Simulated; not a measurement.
# How long does CAM-B3LYP take for SiPH6F?

SiPH6F has 9 atoms, and is taken here as neutral and with spin multiplicity 1. A geometry optimisation at the CAM-B3LYP-D4/def2-SVP level (80 basis functions) finished in 78 s, on 2 threads of an Arm Neoverse N1. Every run below took under five minutes.

Neighbour distances at the start: Si–F 1.61 Å, P–H 1.42 Å, Si–H 1.48 Å. No bond of normal length joins SiH3F and PH3, which come within 2.13 Å. Geometry optimisation, run with an electronic-structure code. Settings: def2-SVP (80 functions). CAM-B3LYP-D4 took 78 s on 2 threads of an Arm Neoverse N1. Result: energy −734.02583 hartree, dipole 1.95 D.

Neighbour distances at the start: Si–F 1.64 Å, P–H 1.43 to 1.44 Å, Si–H 1.47 to 1.50 Å. No bond of normal length joins SiH3F and PH3, which come within 1.87 Å. Geometry optimisation, computed with an electronic-structure code. Settings: def2-SVP (80 functions). PBE-D4 took 44 s on 1 thread of an Arm Neoverse V1. Result: energy −733.61613 hartree, dipole 0.85 D.

The CAM-B3LYP-D4 run was launched with `dft run input.yaml --threads 2 --pin off --max-ram 3072MiB --backend cpu --events-out ev --progress --plain --runs-dir out`.

Each time is the wall time of a single run on a host shared with other jobs, which makes it rough. The program was a development build of December 2026, and later builds may differ in speed. Unless noted, its times include a search for a lower state from other starts. Results belong to these settings; their convergence is not shown here.
